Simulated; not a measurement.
C3H10Ti: results and run times by method

C3H10Ti has 14 atoms, and is taken here with a charge of −1 and with spin multiplicity 2. A run at the PBE0-D4/def2-TZVPD level (249 basis functions) needed 21 s, on 4 threads of an Arm Neoverse V1, building on an earlier run. Every run below took under a minute.

Neighbour distances: Ti–C 2.04 Å, Ti–H 1.71 Å, C–H 1.10 to 1.11 Å. Single points, computed with an electronic-structure code. Settings: def2-TZVPD (249 functions); unrestricted; no search from other starts; started from an earlier run. Hardware for each run: 4 threads of an Arm Neoverse V1.

Method     Energy (hartree)  Wall time
PBE-D4     −969.41103        16 s
r²SCAN-D4  −969.69437        29 s
PBE0-D4    −969.44889        21 s

No ratio to PBE-D4 is drawn for r²SCAN-D4 or PBE0-D4, because of a start from an earlier run. The highest filled level lies above zero in at least one run, where the extra charge is then held only by the finite basis.

The PBE0-D4 run was launched with:
    dft run in.yaml --threads 4 --pin off --events-out ev --progress --plain --max-ram 3916MiB

Each time is the wall time of a single run on a host shared with other jobs, which makes it rough. The times of the program are those of a development build of December 2026. Results belong to these settings; their convergence is not shown here.
